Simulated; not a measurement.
Timings for C4H13GeN: PBE, PBE0 and more

C4H13GeN has 19 atoms, and is taken here with a charge of +1 and with spin multiplicity 2. A run at the PBE0-D4/def2-TZVP level (281 basis functions) needed 15 s, on 4 threads of an Arm Neoverse V2. Every run below took under a minute.

Neighbour distances include: Ge–N 1.85 Å, Ge–C 1.96 Å, C–N 1.45 Å, C–C 1.53 Å. Single points, computed with an electronic-structure code. Settings: def2-TZVP (281 functions); unrestricted; no search from other starts. Each run used 4 threads of an Arm Neoverse V2.

Method    Energy (hartree)  Wall time  Notes
PBE-D4    −2291.19337       8.0 s      started from an earlier run
BHLYP-D4  −2291.65346       16 s       started from an earlier run
PBE0-D4   −2291.28078       15 s

No ratio to PBE-D4 is drawn for BHLYP-D4 or PBE0-D4, because of different settings or a start from an earlier run.

The PBE0-D4 run was launched with:
    dft run in.yaml --threads 4 --pin off --events-out ev --progress --plain --max-ram 8704MiB

Times are wall-clock times, each measured once on a shared host, where other jobs can slow it. The times of the program are those of a development build of December 2026. Results belong to these settings; their convergence is not shown here.
